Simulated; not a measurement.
# What HF and r²SCAN cost for C5H5NOS

C5H5NOS (SMILES C=Nc1cc(O)cs1) has 13 atoms, and is taken here as neutral and with spin multiplicity 1. A run at the r²SCAN-D4/def2-SVP level (141 basis functions) needed 2.7 s, on 4 threads of an Arm Neoverse V1. Every run below took under ten seconds.

Neighbour distances include: C–S 1.71 to 1.77 Å, C–O 1.36 Å, C–N 1.26 to 1.35 Å, C–C 1.37 to 1.41 Å. Single points, run with an electronic-structure code. Each run used 4 threads of an Arm Neoverse V1.
- r²SCAN-D4 (def2-SVP, 141 functions; no search from other starts): 2.7 s; energy −721.09679 hartree
- HF (STO-3G, 49 functions): 0.22 s; energy −710.60792 hartree

No cost ratio is given, since the runs differ in settings.

The r²SCAN-D4/def2-SVP run was launched with `dft run input.yaml --threads 4 --pin off --max-ram 7830MiB --events-out events.jsonl --progress --plain --runs-dir runs`.

Times are wall-clock times, each measured once on a shared host, where other jobs can slow it. The program was a development build of December 2026, and later builds may differ in speed. Unless noted, its times include a search for a lower state from other starts. The results hold for the settings shown, and need not be converged.
